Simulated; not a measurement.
How long does r²SCAN take for C6H7PS?

C6H7PS (SMILES c1csc(C2CC2)p1) has 15 atoms, and is taken here as neutral and with spin multiplicity 1. A run at the r²SCAN-D4/def2-SVP level (155 basis functions) finished in 2.5 s, on 4 threads of an Arm Neoverse V1. Every run below took under ten seconds.

Neighbour distances: C–S 1.72 to 1.73 Å, C–P 1.72 to 1.77 Å, C–C 1.35 to 1.51 Å, C–H 1.08 Å. Single points, computed with an electronic-structure code. Each one ran with 4 threads of an Arm Neoverse V1.

Method     Basis                     Energy (hartree)  Wall time  Notes
r²SCAN-D4  def2-SVP (155 functions)  −971.76774        2.5 s      no search from other starts
HF         STO-3G (55 functions)     −958.54416        0.26 s

No ratio is drawn from the two times, since the runs differ in settings.

The r²SCAN-D4/def2-SVP run was launched with:
    dft run input.yaml --threads 4 --pin off --max-ram 7830MiB --events-out events.jsonl --progress --plain --runs-dir runs

Each time is the wall time of a single run on a shared host, where other jobs can slow it. The program was a development build of December 2026, and later builds may differ in speed. Unless noted, its times include a search for a lower state from other starts. The results hold for the settings shown, and need not be converged.
